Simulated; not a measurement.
# C3H6Si at 11 levels of theory: results, times and hardware

C3H6Si (SMILES CC1=C[SiH2]1) has 10 atoms, and is taken here as neutral and with spin multiplicity 1. A run at the CCSD(T)/def2-TZVPP level (219 basis functions) needed 73 s, on 2 threads of an Arm Neoverse V2. Every run below took under five minutes.

Neighbour distances: Si–C 1.80 to 1.82 Å, C–C 1.33 to 1.48 Å, Si–H 1.48 Å, C–H 1.08 to 1.09 Å. Single points, run with an electronic-structure code. Hardware for each run: 2 threads of an Arm Neoverse V2.

| Method | Basis | Energy (hartree) | Correlation energy (hartree) | HOMO–LUMO gap (eV) | Dipole (D) | Wall time | Notes |
| --- | --- | --- | --- | --- | --- | --- | --- |
| BLYP-D4 | def2-TZVPP (219 functions) | −407.35353 | – | 5.16 | – | 2.5 s |  |
| revPBE-D4 | def2-TZVPP (219 functions) | −407.33213 | – | 5.16 | – | 2.3 s |  |
| B97M-V | def2-TZVPP (219 functions) | −407.33655 | – | 5.76 | – | 11 s |  |
| r²SCAN-D4 | def2-TZVPP (219 functions) | −407.30348 | – | 5.60 | 1.04 | 5.5 s | also forces |
| HSE06-D4 | def2-TZVPP (219 functions) | −407.12502 | – | 6.56 | – | 3.2 s |  |
| PBE0-D4 | def2-TZVPP (219 functions) | −407.13935 | – | 7.34 | – | 2.9 s |  |
| ωB97X-V | def2-TZVPP (219 functions) | −407.32166 | – | 11.71 | – | 9.0 s |  |
| B2PLYP | def2-TZVPP (219 functions) | −407.16949 | – | – | – | 5.5 s | 8 frozen orbitals |
| MP2 | def2-QZVPP (421 functions) | −406.67504 | −0.64873 | – | – | 26 s | 8 frozen orbitals |
| RPA@PBE | def2-TZVPP (219 functions) | −407.01064 | −1.04198 | – | – | 4.9 s | 8 frozen orbitals |
| CCSD(T) | def2-TZVPP (219 functions) | −406.69000 | −0.67795 | – | – | 73 s | 8 frozen orbitals |

On like hardware and at like settings, B2PLYP/def2-TZVPP took about 2.2 times as long as BLYP-D4/def2-TZVPP, RPA@PBE/def2-TZVPP about 2.0 times and CCSD(T)/def2-TZVPP about 29 times. No ratio to BLYP-D4/def2-TZVPP is drawn for r²SCAN-D4/def2-TZVPP or MP2/def2-QZVPP, since the runs differ in settings.

The CCSD(T)/def2-TZVPP run was launched with `dft run in.yaml --threads 2 --pin off --events-out ev --progress --plain --max-ram 4352MiB`.

Times are wall-clock times, each measured once on a host shared with other jobs, which makes it rough. The program was a development build of December 2026, and later builds may differ in speed. Unless noted, its times include a search for a lower state from other starts. Results belong to these settings; their convergence is not shown here.
